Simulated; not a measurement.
Timings for HfB2N4: PBE, HSE06 and more

The system is a periodic cell of composition HfB2N4. A run at the HSE06 level (7 atoms, 6×4×4 k mesh) finished in 7.1 min, on 1 thread of an AMD EPYC 9R45 (Zen 5). Every run below took under ten minutes.

Cell: 7 atoms, space group P1, edges of 3.720, 4.479 and 5.246 Å, angles of 69.8°, 79.5° and 67.2°, 10.79 Å³ per atom. Single points with forces and stress, computed with an electronic-structure code. Settings: no spin polarisation. Hardware for each run: 1 thread of an AMD EPYC 9R45 (Zen 5).

Method  Basis        k mesh  Gap (eV)  Pressure (GPa)  Largest force (eV/Å)  Wall time  Notes
PBE     PAW, 420 eV  4×4×4   2.80      0.0             0.005                 3.0 s
r²SCAN  PAW, 500 eV  8×6×6   3.05      −3.7            0.156                 26 s
HSE06   PAW, 420 eV  6×4×4   3.94      −4.6            0.309                 7.1 min    also bands on a path, DOS, populations and fields on a grid

No ratio to PBE is drawn for r²SCAN or HSE06, since the runs differ in settings.

The HSE06 run was launched with:
    dft run input.yaml --threads 1 --pin off --max-ram 2560MiB --backend cpu --events-out ev --progress --plain --runs-dir out

Each time is the wall time of a single run on a host shared with other jobs, which makes it rough. The times of the program are those of a development build of December 2026. Gaps are read on the k mesh, which can miss the band edges. Results belong to these settings; their convergence is not shown here.
